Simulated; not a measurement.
# Sn2Te4 at 3 levels of theory: results, times and hardware

Sn2Te4 has 6 atoms, and is taken here with a charge of +1 and with spin multiplicity 2. A run at the PBE0-D4/def2-SVP level (156 basis functions) finished in 11 s, on 4 threads of an Arm Neoverse V2.

Neighbour distances: Te–Te 2.78 to 2.79 Å, Sn–Te 2.88 to 3.02 Å. Single points, computed with an electronic-structure code. Settings: def2-SVP (156 functions); unrestricted; no search from other starts; core potential. Hardware for each run: 4 threads of an Arm Neoverse V2.

| Method | Energy (hartree) | Wall time | Notes |
| --- | --- | --- | --- |
| LDA | −1498.47610 | 2.1 s | started from an earlier run |
| PBE-D4 | −1500.67313 | 4.2 s | started from an earlier run |
| PBE0-D4 | −1500.73376 | 11 s |  |

No ratio to PBE-D4 is drawn for PBE0-D4, since the runs differ in settings.

The PBE0-D4 run was launched with `dft run in.yaml --threads 4 --pin off --events-out ev --progress --plain --max-ram 4787MiB`.

Times are wall-clock times, each measured once on a shared host, where other jobs can slow it. The times of the program are those of a development build of December 2026. Results belong to these settings; their convergence is not shown here.
